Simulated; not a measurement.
# Timings for C2H8Mg: PBE and B3LYP

C2H8Mg has 11 atoms, and is taken here as neutral and with spin multiplicity 1. A geometry optimisation at the B3LYP/def2-SVP level (86 basis functions) needed 11 s, on 2 threads of an Intel Xeon 6975P-C (Granite Rapids).

Neighbour distances at the start: Mg–C 2.10 to 2.16 Å, C–H 1.10 to 1.11 Å, H–H 0.70 Å. No bond of normal length joins C2H6Mg and H2, which come within 2.25 Å. Geometry optimisation, run with an electronic-structure code. Settings: def2-SVP (86 functions). B3LYP took 11 s on 2 threads of an Intel Xeon 6975P-C (Granite Rapids). Result: energy −280.95379 hartree, dipole 0.42 D.

Neighbour distances at the start: Mg–C 2.10 to 2.16 Å, C–H 1.11 to 1.12 Å, H–H 0.71 Å. No bond of normal length joins C2H6Mg and H2, which come within 1.88 Å. Geometry optimisation, run with an electronic-structure code. Settings: def2-SVP (86 functions). PBE-D4 took 20 s on 2 threads of an Arm Neoverse V2. Result: energy −280.67118 hartree, dipole 0.58 D.

The B3LYP run was launched with `dft run input.yaml --threads 2 --pin off --max-ram 3072MiB --backend cpu --events-out ev --progress --plain --runs-dir out`.

Times are wall-clock times, each measured once on a shared host, where other jobs can slow it. The times of the program are those of a development build of December 2026. Unless noted, its times include a search for a lower state from other starts. Results belong to these settings; their convergence is not shown here.
